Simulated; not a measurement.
# Timings for C2H8As2: r²SCAN and PBE0

C2H8As2 (SMILES C[As](C)[AsH2]) has 12 atoms, and is taken here as neutral and with spin multiplicity 3, which need not be its ground state. A run at the PBE0/def2-TZVPD level (254 basis functions) needed 75 s, on 2 threads of an AMD EPYC (Zen 3). Every run below took under five minutes.

Neighbour distances: As–As 2.44 Å, C–As 1.97 Å, As–H 1.53 Å, C–H 1.10 Å. Single point, run with an electronic-structure code. Settings: def2-TZVPD (254 functions); unrestricted. PBE0 took 75 s on 2 threads of an AMD EPYC (Zen 3). Result: energy −4552.01911 hartree.

Another geometry was used too. Neighbour distances: As–As 2.43 Å, C–As 1.98 Å, As–H 1.51 Å, C–H 1.09 Å. Single point, run with an electronic-structure code. Settings: def2-SVP (132 functions); unrestricted; no search from other starts. r²SCAN-D4 took 21 s on 2 threads of an AMD EPYC (Zen 3). Result: energy −4551.95637 hartree.

The PBE0/def2-TZVPD run was launched with `dft run input.yaml --threads 2 --pin off --max-ram 4350MiB --events-out events.jsonl --progress --plain --runs-dir runs`.

Times are wall-clock times, each measured once on a shared host, where other jobs can slow it. The program was a development build of December 2026, and later builds may differ in speed. Unless noted, its times include a search for a lower state from other starts. The results hold for the settings shown, and need not be converged.
